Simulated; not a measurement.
Si3H5Br at 2 levels of theory: results, times and hardware

Si3H5Br (SMILES [SiH2]=[Si]([SiH3])Br) has 9 atoms, and is taken here as neutral and with spin multiplicity 1. A run at the r²SCAN-D4/def2-SVP level (111 basis functions) needed 1.9 s, on 2 threads of an Arm Neoverse V2. Every run below took under ten seconds.

Neighbour distances: Si–Br 2.39 Å, Si–Si 2.25 to 2.33 Å, Si–H 1.46 to 1.48 Å. Single points, run with an electronic-structure code. Hardware for each run: 2 threads of an Arm Neoverse V2.

Method     Basis                     Energy (hartree)  Wall time  Notes
r²SCAN-D4  def2-SVP (111 functions)  −3444.93168       1.9 s      no search from other starts
HF         STO-3G (50 functions)     −3404.32694       0.20 s

No cost ratio is given, since the runs differ in settings.

The r²SCAN-D4/def2-SVP run was launched with:
    dft run input.yaml --threads 2 --pin off --max-ram 4350MiB --events-out events.jsonl --progress --plain --runs-dir runs

Each time is the wall time of a single run on a host shared with other jobs, which makes it rough. The program was a development build of December 2026, and later builds may differ in speed. Unless noted, its times include a search for a lower state from other starts. Results belong to these settings; their convergence is not shown here.
